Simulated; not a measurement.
# How long does r²SCAN take for ZrCu4Zn?

The system is a crystal of composition ZrCu4Zn. A relaxation of cell and atoms at the r²SCAN level (6 atoms, 10×10×10 k mesh) took 3.8 min, on 1 thread of an Arm Neoverse V1.

Starting cell: 6 atoms, space group F-43m, edges of 4.874 Å, angles of 60°, 13.65 Å³ per atom. Relaxation of cell and atoms, computed with an electronic-structure code. Settings: plane waves to 500 eV with PAW; a 10×10×10 k mesh; no spin polarisation. r²SCAN took 3.8 min on 1 thread of an Arm Neoverse V1. Result: relaxed volume 13.55 Å³/atom, no gap.

Starting cell: 6 atoms, space group F-43m, edges of 4.854 Å, angles of 60°, 13.48 Å³ per atom. Relaxation of cell and atoms, computed with an electronic-structure code. Settings: plane waves to 420 eV with PAW; a 10×10×10 k mesh; no spin polarisation. PBEsol took 44 s on 1 thread of an Intel Xeon 6975P-C (Granite Rapids). Result: relaxed volume 13.34 Å³/atom, no gap.

The r²SCAN run was launched with `dft run input.yaml --threads 1 --pin off --max-ram 2560MiB --backend cpu --events-out ev --progress --plain --runs-dir out`.

Times are wall-clock times, each measured once on a shared host, where other jobs can slow it. The times of the program are those of a development build of December 2026. The results hold for the settings shown, and need not be converged.
